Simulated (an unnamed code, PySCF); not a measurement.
# How long does CCSD(T) take for C6H5OPS?

C6H5OPS (SMILES C#Cc1pc(OC)cs1) has 14 atoms, and is taken here as neutral and with spin multiplicity 1. A run at the CCSD(T)/def2-SVP level (159 basis functions) took 48 s in the unnamed code, on 4 threads of an Arm Neoverse V2.

Neighbour distances include: C–S 1.71 to 1.73 Å, C–P 1.74 to 1.80 Å, C–O 1.35 to 1.41 Å, C–C 1.22 to 1.41 Å. Single points, computed with the unnamed code. Hardware for each run: 4 threads of an Arm Neoverse V2.
- MP2 (def2-TZVPP, 371 functions; 17 frozen orbitals): 15 s; energy −1044.77436 hartree, correlation energy −1.50237 hartree
- CCSD(T) (def2-SVP, 159 functions; 17 frozen orbitals): 48 s; energy −1043.98240 hartree, correlation energy −1.31778 hartree

No cost ratio is given, since the runs differ in settings.

Another geometry was used too. Neighbour distances include: C–S 1.71 to 1.73 Å, C–P 1.73 to 1.79 Å, C–O 1.36 to 1.41 Å, C–C 1.20 to 1.40 Å. NMR calculation with field gradients, a triplet excitation and fields on a grid, computed with PySCF 2.14.0 (with in-house routines). Settings: pcSseg-1 (192 functions); density fitting; PBE0. Result: mean C shielding 65.4 ppm, mean H shielding 27.01 ppm, HOMO–LUMO gap 4.45 eV.

Neighbour distances include: C–S 1.71 to 1.73 Å, C–P 1.73 to 1.79 Å, C–O 1.36 to 1.41 Å, C–C 1.20 to 1.40 Å. Single point, computed with the unnamed code. Settings: def2-SVP (159 functions); no search from other starts. r²SCAN-D4 took 2.0 s on 4 threads of an Arm Neoverse V2. Result: energy −1045.63716 hartree.

The CCSD(T)/def2-SVP run was launched with `dft run input.yaml --threads 4 --pin off --max-ram 7830MiB --events-out events.jsonl --progress --plain --runs-dir runs`.

Each time is the wall time of a single run on a shared host, where other jobs can slow it. The unnamed code was a development build of December 2026, and later builds may differ in speed. Unless noted, its times include a search for a lower state from other starts. The results hold for the settings shown, and need not be converged.
